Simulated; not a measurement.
# How long does r²SCAN take for CHSSi2?

CHSSi2 (SMILES [Si+]#[Si]C=S) has 5 atoms, and is taken here with a charge of +1 and with spin multiplicity 3, which need not be its ground state. A run at the r²SCAN-D4/def2-SVP level (73 basis functions) took 9.9 s, on 1 thread of an Intel Xeon 6975P-C (Granite Rapids). Every run below took under a minute.

Neighbour distances: Si–Si 2.21 Å, C–S 1.66 Å, Si–C 1.86 Å, C–H 1.09 Å. Single points, run with an electronic-structure code. Settings: unrestricted. Hardware for each run: 1 thread of an Intel Xeon 6975P-C (Granite Rapids).

| Method | Basis | Energy (hartree) | Wall time | Notes |
| --- | --- | --- | --- | --- |
| r²SCAN-D4 | def2-SVP (73 functions) | −1015.01632 | 9.9 s | no search from other starts |
| HF | STO-3G (33 functions) | −1002.06509 | 4.8 s |  |

No ratio is drawn from the two times, since the runs differ in settings. ⟨S²⟩ of the unrestricted determinant reaches 2.56, against 2.00 for a pure spin state.

The r²SCAN-D4/def2-SVP run was launched with `dft run input.yaml --threads 1 --pin off --max-ram 2610MiB --events-out events.jsonl --progress --plain --runs-dir runs`.

Each time is the wall time of a single run on a host shared with other jobs, which makes it rough. The program was a development build of December 2026, and later builds may differ in speed. Unless noted, its times include a search for a lower state from other starts. The results hold for the settings shown, and need not be converged.
